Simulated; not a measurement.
# How long does CCSD(T) take for CH4F3InO?

CH4F3InO (SMILES FC[OH+][InH-]([F])[F]) has 10 atoms, and is taken here as neutral and with spin multiplicity 1. A run at the CCSD(T)/def2-SVP level (116 basis functions) took 25 s, on 2 threads of an Intel Xeon Platinum 8259CL (Cascade Lake). Every run below took under a minute.

Neighbour distances include: In–F 1.95 to 2.02 Å, In–O 2.37 Å, C–F 1.37 Å, C–O 1.38 Å. Single points, run with an electronic-structure code. Settings: core potential. Each run used 2 threads of an Intel Xeon Platinum 8259CL (Cascade Lake).

| Method | Basis | Energy (hartree) | Correlation energy (hartree) | Wall time | Notes |
| --- | --- | --- | --- | --- | --- |
| MP2 | def2-TZVPP (261 functions) | −604.29433 | −1.46275 | 9.9 s | 9 frozen orbitals |
| CCSD(T) | def2-SVP (116 functions) | −603.34045 | −1.03457 | 25 s | 9 frozen orbitals |

No cost ratio is given, since the runs differ in settings.

Another geometry was used too. Neighbour distances include: In–F 1.95 to 1.98 Å, In–O 2.53 Å, C–F 1.40 Å, C–O 1.36 Å. Single point, run with an electronic-structure code. Settings: def2-SVP (116 functions); no search from other starts; core potential. r²SCAN-D4 took 2.2 s on 2 threads of an Intel Xeon Platinum 8259CL (Cascade Lake). Result: energy −605.00759 hartree, HOMO–LUMO gap 6.50 eV.

The CCSD(T)/def2-SVP run was launched with `dft run input.yaml --threads 2 --pin off --max-ram 5220MiB --events-out events.jsonl --progress --plain --runs-dir runs`.

Each time is the wall time of a single run on a host shared with other jobs, which makes it rough. The program was a development build of December 2026, and later builds may differ in speed. Unless noted, its times include a search for a lower state from other starts. The results hold for the settings shown, and need not be converged.
